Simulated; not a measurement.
# C3H4Cl2F2: results and run times by method

C3H4Cl2F2 (SMILES FC(F)(CCl)CCl) has 11 atoms, and is taken here as neutral and with spin multiplicity 1. A run at the CCSD(T)/def2-SVP level (126 basis functions) finished in 33 s, on 2 threads of an Arm Neoverse V1.

Neighbour distances: C–Cl 1.79 Å, C–F 1.36 Å, C–C 1.52 Å, C–H 1.10 Å. Single points, run with an electronic-structure code. Hardware for each run: 2 threads of an Arm Neoverse V1.
- PBE0 (def2-SVPD, 192 functions; also forces): 9.3 s; energy −1235.69922 hartree, HOMO–LUMO gap 8.83 eV, dipole 0.04 D
- MP2 (def2-TZVPP, 295 functions; 15 frozen orbitals): 12 s; energy −1235.34770 hartree, correlation energy −1.37639 hartree
- CCSD(T) (def2-SVP, 126 functions; 15 frozen orbitals): 33 s; energy −1234.40301 hartree, correlation energy −1.13002 hartree

No ratio to PBE0/def2-SVPD is drawn for MP2/def2-TZVPP or CCSD(T)/def2-SVP, since the runs differ in settings.

Another geometry was used too. Neighbour distances: C–Cl 1.77 to 1.78 Å, C–F 1.36 Å, C–C 1.53 Å, C–H 1.09 Å. Single point, computed with an electronic-structure code. Settings: def2-SVP (126 functions); no search from other starts. r²SCAN-D4 took 2.8 s on 2 threads of an Arm Neoverse V1. Result: energy −1236.07528 hartree.

The CCSD(T)/def2-SVP run was launched with `dft run input.yaml --threads 2 --pin off --max-ram 4350MiB --events-out events.jsonl --progress --plain --runs-dir runs`.

Times are wall-clock times, each measured once on a host shared with other jobs, which makes it rough. The program was a development build of December 2026, and later builds may differ in speed. Unless noted, its times include a search for a lower state from other starts. The results hold for the settings shown, and need not be converged.
